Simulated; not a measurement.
# How long does r²SCAN take for MoNH2SOF?

MoNH2SOF has 7 atoms, and is taken here as neutral and with spin multiplicity 1. A run at the r²SCAN-D4/def2-SVP level (101 basis functions) needed 3.6 s, on 2 threads of an Arm Neoverse V1. Every run below took under ten seconds.

Neighbour distances include: Mo–F 1.76 Å, Mo–O 1.87 Å, Mo–N 1.90 Å, N–S 1.56 Å. Single points, run with an electronic-structure code. Each one ran with 2 threads of an Arm Neoverse V1.

| Method | Basis | Energy (hartree) | HOMO–LUMO gap (eV) | Wall time | Notes |
| --- | --- | --- | --- | --- | --- |
| r²SCAN-D4 | def2-SVP (101 functions) | −696.84263 | 0.78 | 3.6 s | no search from other starts; core potential |
| HF | STO-3G (53 functions) | −4555.78148 | – | 1.1 s |  |

No ratio is drawn from the two times, since the runs differ in settings.

The r²SCAN-D4/def2-SVP run was launched with `dft run input.yaml --threads 2 --pin off --max-ram 5220MiB --events-out events.jsonl --progress --plain --runs-dir runs`.

Times are wall-clock times, each measured once on a host shared with other jobs, which makes it rough. The times of the program are those of a development build of December 2026. Unless noted, its times include a search for a lower state from other starts. Results belong to these settings; their convergence is not shown here.
